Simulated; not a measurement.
# How long does CCSD(T) take for C4H4FNO2?

C4H4FNO2 (SMILES COc1coc(F)n1) has 12 atoms, and is taken here as neutral and with spin multiplicity 1. A run at the CCSD(T)/def2-SVP level (132 basis functions) took 53 s, on 2 threads of an Arm Neoverse V2. Every run below took under a minute.

Neighbour distances include: C–F 1.30 Å, C–O 1.32 to 1.42 Å, C–N 1.29 to 1.39 Å, C–C 1.37 Å. Single points, run with an electronic-structure code. Each run used 2 threads of an Arm Neoverse V2.

| Method | Basis | Energy (hartree) | Correlation energy (hartree) | Wall time | Notes |
| --- | --- | --- | --- | --- | --- |
| MP2 | def2-TZVPP (304 functions) | −459.08951 | −1.53527 | 14 s | 8 frozen orbitals |
| CCSD(T) | def2-SVP (132 functions) | −458.30984 | −1.29838 | 53 s | 8 frozen orbitals |

No cost ratio is given, since the runs differ in settings.

Another geometry was used too. Neighbour distances include: C–F 1.31 Å, C–O 1.32 to 1.42 Å, C–N 1.29 to 1.38 Å, C–C 1.37 Å. Single point, computed with an electronic-structure code. Settings: def2-SVP (132 functions); no search from other starts. r²SCAN-D4 took 3.3 s on 2 threads of an Arm Neoverse V2. Result: energy −459.25715 hartree, HOMO–LUMO gap 4.85 eV.

The CCSD(T)/def2-SVP run was launched with `dft run input.yaml --threads 2 --pin off --max-ram 5220MiB --events-out events.jsonl --progress --plain --runs-dir runs`.

Each time is the wall time of a single run on a host shared with other jobs, which makes it rough. The program was a development build of December 2026, and later builds may differ in speed. Unless noted, its times include a search for a lower state from other starts. Results belong to these settings; their convergence is not shown here.
